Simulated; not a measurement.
# The cost of calculations on GaAlNH5

GaAlNH5 has 8 atoms, and is taken here as neutral and with spin multiplicity 1. A run at the CCSD(T)/def2-TZVP level (146 basis functions) needed 8.1 s, on 2 threads of an Intel Xeon 6975P-C (Granite Rapids).

Neighbour distances include: Ga–Al 2.64 Å, Ga–N 2.27 Å, Al–N 1.91 Å, Al–H 1.58 to 1.66 Å. Single points, run with an electronic-structure code. Hardware for each run: 2 threads of an Intel Xeon 6975P-C (Granite Rapids).

| Method | Basis | Energy (hartree) | Correlation energy (hartree) | HOMO–LUMO gap (eV) | Dipole (D) | Wall time | Notes |
| --- | --- | --- | --- | --- | --- | --- | --- |
| PBE0 | def2-TZVPD (179 functions) | −2224.67118 | – | 5.71 | 2.44 | 2.7 s | also forces |
| CCSD(T) | def2-TZVP (146 functions) | −2223.15365 | −0.56821 | – | – | 8.1 s | 15 frozen orbitals |

No cost ratio is given, since the runs differ in settings.

Another geometry was used too. Neighbour distances include: Ga–Al 2.81 Å, Ga–N 2.18 Å, Al–N 1.94 Å, Al–H 1.55 to 1.63 Å. Single point, run with an electronic-structure code. Settings: def2-SVP (89 functions); no search from other starts. r²SCAN-D4 took 0.76 s on 2 threads of an Intel Xeon 6975P-C (Granite Rapids). Result: energy −2224.63197 hartree, HOMO–LUMO gap 4.31 eV.

The CCSD(T)/def2-TZVP run was launched with `dft run input.yaml --threads 2 --pin off --max-ram 4350MiB --events-out events.jsonl --progress --plain --runs-dir runs`.

Times are wall-clock times, each measured once on a host shared with other jobs, which makes it rough. The program was a development build of December 2026, and later builds may differ in speed. Unless noted, its times include a search for a lower state from other starts. Results belong to these settings; their convergence is not shown here.
